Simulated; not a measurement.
# The cost of calculations on C5H8SSi

C5H8SSi (SMILES Cc1csc([SiH3])c1) has 15 atoms, and is taken here as neutral and with spin multiplicity 1. A run at the CCSD(T)/def2-SVP level (146 basis functions) needed 20 s, on 4 threads of an Arm Neoverse V2. Every run below took under a minute.

Neighbour distances include: C–S 1.73 to 1.74 Å, Si–C 1.87 Å, C–C 1.38 to 1.50 Å, Si–H 1.49 Å. Single points, computed with an electronic-structure code. Hardware for each run: 4 threads of an Arm Neoverse V2.

| Method | Basis | Energy (hartree) | Correlation energy (hartree) | Wall time | Notes |
| --- | --- | --- | --- | --- | --- |
| MP2 | def2-TZVPP (351 functions) | −881.65483 | −1.11371 | 8.4 s | 15 frozen orbitals |
| CCSD(T) | def2-SVP (146 functions) | −881.09293 | −1.00597 | 20 s | 15 frozen orbitals |

No cost ratio is given, since the runs differ in settings.

Another geometry was used too. Neighbour distances include: C–S 1.72 to 1.74 Å, Si–C 1.87 Å, C–C 1.36 to 1.49 Å, Si–H 1.46 Å. Single point, computed with an electronic-structure code. Settings: def2-SVP (146 functions); no search from other starts. r²SCAN-D4 took 1.7 s on 4 threads of an Arm Neoverse V2. Result: energy −882.49559 hartree.

The CCSD(T)/def2-SVP run was launched with `dft run input.yaml --threads 4 --pin off --max-ram 7830MiB --events-out events.jsonl --progress --plain --runs-dir runs`.

Times are wall-clock times, each measured once on a host shared with other jobs, which makes it rough. The times of the program are those of a development build of December 2026. Unless noted, its times include a search for a lower state from other starts. Results belong to these settings; their convergence is not shown here.
